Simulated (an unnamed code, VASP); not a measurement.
How long does r²SCAN take for Ta2SnSb4?

The system is a crystal of composition Ta2SnSb4. A relaxation of cell and atoms at the r²SCAN+rVV10 level (7 atoms, 6×6×6 k mesh) finished in 3.5 min in the unnamed code, on 4 threads of an AMD EPYC 7R43 (Zen 3).

Starting cell: 7 atoms, space group I-4, edges of 7.283 Å, angles of 130.3°, 130.3° and 72.9°, 31.34 Å³ per atom. Relaxation of cell and atoms, computed with the unnamed code. Settings: plane waves to 500 eV with PAW; a 6×6×6 k mesh; no spin polarisation. r²SCAN+rVV10 took 3.5 min on 4 threads of an AMD EPYC 7R43 (Zen 3). Result: relaxed volume 33.09 Å³/atom, no gap.

The cell is the same as at the start above. Single point with forces and stress, run with VASP 6.6.1. Settings: plane waves to 520 eV with PAW (Sb, Sn_d, Ta_pv); a 6×6×6 k mesh; no spin polarisation; PBEsol. Result: no gap, pressure 0.1 GPa, largest force 0.020 eV/Å.

The r²SCAN+rVV10 run was launched with:
    dft run input.yaml --threads 4 --pin off --max-ram 4608MiB --backend cpu --events-out ev --progress --plain --runs-dir out

Times are wall-clock times, each measured once on a shared host, where other jobs can slow it. The times of the unnamed code are those of a development build of December 2026. Results belong to these settings; their convergence is not shown here.
